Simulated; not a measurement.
# The cost of calculations on Mn3Sn

The system is a crystal of composition Mn3Sn. A run at the r²SCAN level (8 atoms, 4×4×4 k mesh) took 46 s, on 1 thread of an Arm Neoverse V2. Every run below took under five minutes.

Cell: 8 atoms, space group Pm-3n, edges of 4.889 Å, angles of 90°, 14.61 Å³ per atom. Single points with forces, stress and populations, run with an electronic-structure code. Settings: a 4×4×4 k mesh; spin-polarised.

| Method | Basis | Gap (eV) | Pressure (GPa) | Net moment (μB) | Wall time | Hardware |
| --- | --- | --- | --- | --- | --- | --- |
| PBE | PAW, 420 eV | none | 2.2 | 15.77 | 19 s | 1 thread, Intel Xeon Platinum 8259CL (Cascade Lake) |
| r²SCAN | PAW, 500 eV | none | 17.5 | 21.54 | 46 s | 1 thread, Arm Neoverse V2 |

No ratio is drawn from the two times, since the runs differ in hardware and settings.

The starting cell is the same as above. Relaxation of cell and atoms, computed with an electronic-structure code. Further output: populations. Settings: plane waves to 500 eV with PAW; a 4×4×4 k mesh; spin-polarised. r²SCAN took 2.3 min on 1 thread of an Arm Neoverse V2. Result: relaxed volume 16.82 Å³/atom, no gap, net moment 22.63 μB.

The r²SCAN (single point) run was launched with `dft run input.yaml --threads 1 --pin off --max-ram 3072MiB --backend cpu --events-out ev --progress --plain --runs-dir out`.

Times are wall-clock times, each measured once on a host shared with other jobs, which makes it rough. The times of the program are those of a development build of December 2026. Some runs may not have reached the lowest state. The results hold for the settings shown, and need not be converged.
